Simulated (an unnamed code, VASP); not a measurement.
# VBiO4 at 5 levels of theory: results, times and hardware

The system is a crystal of composition VBiO4. A run at the HSE06 level (12 atoms, 4×4×4 k mesh) needed 2.8 min in the unnamed code, on one NVIDIA H100 GPU and 2 threads of an AMD EPYC 7R13 (Zen 3).

Cell: 12 atoms, space group I4_1/amd, edges of 6.086 Å, angles of 106.3°, 106.3° and 116.1°, 14.31 Å³ per atom. Single points with forces, stress and bands on a path, run with the unnamed code. Settings: no spin polarisation. Each run used one NVIDIA H100 GPU and 2 threads of an AMD EPYC 7R13 (Zen 3).

| Method | Basis | k mesh | Gap (eV) | Pressure (GPa) | Largest force (eV/Å) | Wall time | Notes |
| --- | --- | --- | --- | --- | --- | --- | --- |
| PBE | PAW, 420 eV | 6×6×6 | 2.61 | 4.2 | 0.263 | 25 s |  |
| r²SCAN | PAW, 500 eV | 6×6×6 | 2.87 | 0.0 | 0.003 | 21 s |  |
| HSE06 | PAW, 420 eV | 4×4×4 | 4.01 | −1.9 | 0.527 | 2.8 min | also fields on a grid |
| PBE0 | PAW, 420 eV | 4×4×4 | 4.74 | −2.0 | 0.541 | 3.8 min | also fields on a grid |

No ratio to PBE is drawn for r²SCAN, HSE06 or PBE0, since the runs differ in settings.

Starting cell: 12 atoms, space group I4_1/amd, edges of 6.124 Å, angles of 106.8°, 106.8° and 115°, 14.63 Å³ per atom. Relaxations of cell and atoms, run with VASP 6.6.1. Settings: plane waves to 600 eV with PAW (Bi_d, O, V_sv); a 6×6×6 k mesh; no spin polarisation.

| Method | Relaxed volume (Å³/atom) | Gap (eV) | Hardware |
| --- | --- | --- | --- |
| LDA | 13.86 | 2.34 | 1 MPI rank, Intel Xeon |
| r²SCAN | 14.35 | 2.84 | 1 MPI rank, Intel Xeon Platinum 8488C (Sapphire Rapids) |

The cell relaxes to 14.35 Å³ per atom with r²SCAN, against 13.86 with LDA.

The r²SCAN (VASP) run was launched with `mpirun -np 1 vasp_std > vasp.out`.

Times are wall-clock times, each measured once on a shared host, where other jobs can slow it. Other jobs may have used the GPU too. The unnamed code was a development build of December 2026, and later builds may differ in speed. Gaps are read on the k mesh, which can miss the band edges. Results belong to these settings; their convergence is not shown here.
